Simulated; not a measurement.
# What r²SCAN and CCSD(T) cost for C7H7Br

C7H7Br (SMILES C=C1C=CC1=CCBr) has 15 atoms, and is taken here as neutral and with spin multiplicity 1. A run at the CCSD(T)/def2-SVP level (165 basis functions) needed 91 s, on 4 threads of an Arm Neoverse V1. Every run below took under five minutes.

Neighbour distances: C–Br 1.97 Å, C–C 1.33 to 1.50 Å, C–H 1.09 to 1.10 Å. Single points, computed with an electronic-structure code. Each run used 4 threads of an Arm Neoverse V1.

| Method | Basis | Energy (hartree) | Correlation energy (hartree) | Wall time | Notes |
| --- | --- | --- | --- | --- | --- |
| MP2 | def2-TZVPP (363 functions) | −2842.95099 | −1.38430 | 19 s | 16 frozen orbitals |
| CCSD(T) | def2-SVP (165 functions) | −2842.20313 | −1.24897 | 91 s | 16 frozen orbitals |

No cost ratio is given, since the runs differ in settings.

Another geometry was used too. Neighbour distances: C–Br 1.99 Å, C–C 1.32 to 1.50 Å, C–H 1.07 to 1.09 Å. Single point, computed with an electronic-structure code. Settings: def2-SVP (165 functions); no search from other starts. r²SCAN-D4 took 3.3 s on 4 threads of an Arm Neoverse V1. Result: energy −2844.33455 hartree.

The CCSD(T)/def2-SVP run was launched with `dft run input.yaml --threads 4 --pin off --max-ram 7830MiB --events-out events.jsonl --progress --plain --runs-dir runs`.

Each time is the wall time of a single run on a shared host, where other jobs can slow it. The times of the program are those of a development build of December 2026. Unless noted, its times include a search for a lower state from other starts. The results hold for the settings shown, and need not be converged.
